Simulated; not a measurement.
# Zr2H3 at 3 levels of theory: results, times and hardware

The system is a crystal of composition Zr2H3. A run at the r²SCAN level (5 atoms, 12×12×8 k mesh) finished in 58 s, on 1 thread of an Intel Xeon Platinum 8488C (Sapphire Rapids). Every run below took under a minute.

Cell: 5 atoms, space group P-3m1, edges of 3.248, 3.248 and 5.705 Å, angles of 90°, 90° and 120°, 10.43 Å³ per atom. Single points with forces, stress, bands on a path, DOS, Bader charges and populations, computed with an electronic-structure code. Settings: a 12×12×8 k mesh; no spin polarisation. Hardware for each run: 1 thread of an Intel Xeon Platinum 8488C (Sapphire Rapids).

| Method | Basis | Gap (eV) | Pressure (GPa) | Largest force (eV/Å) | Wall time | Notes |
| --- | --- | --- | --- | --- | --- | --- |
| PBE | PAW, 420 eV | none | 0.0 | 0.001 | 42 s | also fields on a grid |
| PBEsol | PAW, 420 eV | none | −3.9 | 0.007 | 43 s |  |
| r²SCAN | PAW, 500 eV | none | −0.5 | 0.016 | 58 s | also fields on a grid |

No ratio to PBE is drawn for r²SCAN, since the runs differ in settings.

The r²SCAN run was launched with `dft run input.yaml --threads 1 --pin off --max-ram 2560MiB --backend cpu --events-out ev --progress --plain --runs-dir out`.

Each time is the wall time of a single run on a host shared with other jobs, which makes it rough. The program was a development build of December 2026, and later builds may differ in speed. Results belong to these settings; their convergence is not shown here.
